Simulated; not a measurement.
How long does CCSD(T) take for C4H10O2Sb?

C4H10O2Sb has 17 atoms, and is taken here as neutral and with spin multiplicity 2. A run at the CCSD(T)/def2-TZVPP level took 84 s, on one NVIDIA H100 GPU and 4 threads of an AMD EPYC 7R13 (Zen 3).

Neighbour distances: Sb–O 1.99 Å, C–O 1.41 Å, C–C 1.51 Å, C–H 1.10 to 1.11 Å. Single points, computed with an electronic-structure code. Settings: def2-TZVPP; unrestricted; core potential. Each run used one NVIDIA H100 GPU and 4 threads of an AMD EPYC 7R13 (Zen 3).

Method     Energy (hartree)  Dipole (D)  Wall time  Notes
LDA        −546.33730        0.09        3.4 s      also forces
PBE-D4     −548.90495        0.03        3.9 s      also forces
B97M-V     −549.23188        0.26        5.4 s      also forces
r²SCAN-D4  −549.20015        0.05        4.6 s      also forces
B3LYP-D4   −549.38843        0.25        4.4 s      also forces
PBE0-D4    −548.93319        0.21        3.8 s      also forces
ωB97M-V    −549.09994        0.39        6.5 s      also forces
PBE-QIDH   −548.67749        –           5.1 s
MP2        −547.91310        –           3.4 s
CCSD(T)    −548.00952        –           84 s

No ratio to PBE-D4 is drawn for the higher levels, because of different settings or searches for a lower state.

Each time is the wall time of a single run on a shared host, where other jobs can slow it. Other jobs may have used the GPU too. The program was a development build of December 2026, and later builds may differ in speed. Unless noted, its times include a search for a lower state from other starts. The results hold for the settings shown, and need not be converged.
